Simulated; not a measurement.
# Timings for CH8BFO: PBE, CCSD(T) and more

CH8BFO has 12 atoms, and is taken here as neutral and with spin multiplicity 1. A run at the CCSD(T)/def2-TZVPP level (236 basis functions) finished in 2.4 min, on 4 threads of an Intel Xeon at 2.5 GHz. Every run below took under five minutes.

Neighbour distances include: B–O 1.54 Å, B–C 1.78 Å, O–H 0.96 to 1.14 Å, C–H 1.09 to 1.28 Å. No bond of normal length joins CH8BO and F, which come within 1.20 Å. The geometry comes from a search for a transition state. Single points, run with an electronic-structure code. Each one ran with 4 threads of an Intel Xeon at 2.5 GHz.

| Method | Basis | Energy (hartree) | Correlation energy (hartree) | HOMO–LUMO gap (eV) | Wall time | Notes |
| --- | --- | --- | --- | --- | --- | --- |
| BLYP-D4 | def2-TZVPP (236 functions) | −242.85169 | – | – | 4.0 s |  |
| PBE-D4 | def2-TZVPP (236 functions) | −242.63658 | – | – | 4.1 s |  |
| B97M-V | def2-TZVPP (236 functions) | −242.85243 | – | – | 12 s |  |
| r²SCAN-D4 | def2-TZVPP (236 functions) | −242.79015 | – | – | 6.0 s |  |
| HF | STO-3G (28 functions) | −238.17326 | – | – | 0.53 s |  |
| B3LYP-D4 | def2-TZVPP (236 functions) | −242.93365 | – | – | 4.8 s |  |
| PBE0-D4 | def2-TZVPP (236 functions) | −242.64879 | – | 8.99 | 5.5 s |  |
| ωB97M-V | def2-TZVPP (236 functions) | −242.80085 | – | – | 13 s |  |
| B2PLYP | def2-TZVPP (236 functions) | −242.73214 | – | – | 11 s | 4 frozen orbitals |
| MP2 | def2-QZVPP (468 functions) | −242.48678 | −0.93587 | – | 47 s | 4 frozen orbitals |
| RPA@PBE | def2-TZVPP (236 functions) | −242.88728 | −1.39573 | – | 8.5 s | 4 frozen orbitals |
| CCSD(T) | def2-TZVPP (236 functions) | −242.47009 | −0.93047 | – | 2.4 min | 4 frozen orbitals |

With matching settings and hardware, B2PLYP/def2-TZVPP took about 2.7 times as long as PBE-D4/def2-TZVPP, RPA@PBE/def2-TZVPP about 2.1 times and CCSD(T)/def2-TZVPP about 35 times. No ratio to PBE-D4/def2-TZVPP is drawn for MP2/def2-QZVPP, since the runs differ in settings.

The CCSD(T)/def2-TZVPP run was launched with `dft run in.yaml --threads 4 --pin off --events-out ev --progress --plain --max-ram 9574MiB`.

Each time is the wall time of a single run on a host shared with other jobs, which makes it rough. The program was a development build of December 2026, and later builds may differ in speed. Unless noted, its times include a search for a lower state from other starts. Results belong to these settings; their convergence is not shown here.
